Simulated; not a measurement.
# The cost of calculations on CH8SSn

CH8SSn has 11 atoms, and is taken here as neutral and with spin multiplicity 1. A geometry optimisation at the CAM-B3LYP-D4/def2-SVP level (98 basis functions) finished in 46 s, on 4 threads of an Arm Neoverse N1. Every run below took under a minute.

Neighbour distances at the start: Sn–S 2.44 Å, Sn–H 1.70 to 1.71 Å, S–H 1.35 Å, C–H 1.08 to 1.10 Å. No bond of normal length joins SnH4S and CH4, which come within 2.65 Å. Geometry optimisation, computed with an electronic-structure code. Settings: def2-SVP (98 functions); core potential. CAM-B3LYP-D4 took 46 s on 4 threads of an Arm Neoverse N1. Result: energy −655.20721 hartree, dipole 1.63 D.

Neighbour distances at the start: Sn–S 2.44 Å, Sn–H 1.71 to 1.73 Å, S–H 1.36 Å, C–H 1.11 Å. No bond of normal length joins SnH4S and CH4, which come within 2.28 Å. Geometry optimisation, run with an electronic-structure code. Settings: def2-SVP (98 functions); core potential. PBE-D4 took 9.2 s on 2 threads of an AMD EPYC 9R45 (Zen 5). Result: energy −654.99438 hartree, dipole 1.53 D.

The CAM-B3LYP-D4 run was launched with `dft run input.yaml --threads 4 --pin off --max-ram 5120MiB --backend cpu --events-out ev --progress --plain --runs-dir out`.

Times are wall-clock times, each measured once on a shared host, where other jobs can slow it. The program was a development build of December 2026, and later builds may differ in speed. Unless noted, its times include a search for a lower state from other starts. The results hold for the settings shown, and need not be converged.
